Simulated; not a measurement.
# The cost of calculations on COSSi

COSSi (SMILES O=C1[Si]=[S]1) has 4 atoms, and is taken here as neutral and with spin multiplicity 3, which need not be its ground state. A run at the r²SCAN-D4/def2-SVP level (64 basis functions) finished in 1.6 s, on 2 threads of an Arm Neoverse V2.

Neighbour distances: Si–S 2.57 Å, C–S 1.66 Å, Si–C 2.01 Å, C–O 1.19 Å. Single points, computed with an electronic-structure code. Settings: unrestricted. Each run used 2 threads of an Arm Neoverse V2.

| Method | Basis | Energy (hartree) | Wall time | Notes |
| --- | --- | --- | --- | --- |
| r²SCAN-D4 | def2-SVP (64 functions) | −800.52073 | 1.6 s | no search from other starts |
| HF | STO-3G (28 functions) | −789.89733 | 0.56 s |  |

No ratio is drawn from the two times, since the runs differ in settings.

The r²SCAN-D4/def2-SVP run was launched with `dft run input.yaml --threads 2 --pin off --max-ram 4350MiB --events-out events.jsonl --progress --plain --runs-dir runs`.

Each time is the wall time of a single run on a shared host, where other jobs can slow it. The program was a development build of December 2026, and later builds may differ in speed. Unless noted, its times include a search for a lower state from other starts. The results hold for the settings shown, and need not be converged.
